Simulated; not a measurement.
# How long does PBE0 take for C2AgNO?

C2AgNO has 5 atoms, and is taken here with a charge of −1 and with spin multiplicity 2. A run at the PBE0-D4/def2-TZVPD level (191 basis functions) finished in 12 s, on 2 threads of an AMD EPYC 9R45 (Zen 5), building on an earlier run. Every run below took under a minute.

Neighbour distances: Ag–C 2.02 to 2.04 Å, C–O 1.12 Å, C–N 1.16 Å. Single points, run with an electronic-structure code. Settings: def2-TZVPD (191 functions); unrestricted; no search from other starts; core potential; started from an earlier run. Hardware for each run: 2 threads of an AMD EPYC 9R45 (Zen 5).

| Method | Energy (hartree) | Wall time |
| --- | --- | --- |
| PBE-D4 | −353.08446 | 12 s |
| r²SCAN-D4 | −353.23860 | 28 s |
| PBE0-D4 | −353.05066 | 12 s |

No ratio to PBE-D4 is drawn for r²SCAN-D4 or PBE0-D4, because of a start from an earlier run. The highest filled level lies above zero in at least one run, where the extra charge is then held only by the finite basis.

The PBE0-D4 run was launched with `dft run in.yaml --threads 2 --pin off --events-out ev --progress --plain --max-ram 4352MiB`.

Each time is the wall time of a single run on a shared host, where other jobs can slow it. The program was a development build of December 2026, and later builds may differ in speed. Results belong to these settings; their convergence is not shown here.
